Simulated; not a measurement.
# The cost of calculations on InGeSiH2

InGeSiH2 has 5 atoms, and is taken here as neutral and with spin multiplicity 2. A run at the r²SCAN-D4/def2-SVP level (86 basis functions) finished in 12 s, on 1 thread of an Arm Neoverse V1. Every run below took under a minute.

Neighbour distances: In–Ge 2.88 Å, Ge–Si 2.38 Å, Ge–H 1.71 Å. No bond of normal length joins InGeSiH and H, which come within 2.24 Å. Single points, run with an electronic-structure code. Settings: unrestricted. Each run used 1 thread of an Arm Neoverse V1.

| Method | Basis | Energy (hartree) | Wall time | Notes |
| --- | --- | --- | --- | --- |
| r²SCAN-D4 | def2-SVP (86 functions) | −2557.40892 | 12 s | no search from other starts; core potential |
| HF | STO-3G (56 functions) | −8021.14222 | 16 s |  |

No ratio is drawn from the two times, since the runs differ in settings. ⟨S²⟩ of the unrestricted determinant reaches 1.02, against 0.75 for a pure spin state.

The r²SCAN-D4/def2-SVP run was launched with `dft run input.yaml --threads 1 --pin off --max-ram 2610MiB --events-out events.jsonl --progress --plain --runs-dir runs`.

Each time is the wall time of a single run on a host shared with other jobs, which makes it rough. The times of the program are those of a development build of December 2026. Unless noted, its times include a search for a lower state from other starts. Results belong to these settings; their convergence is not shown here.
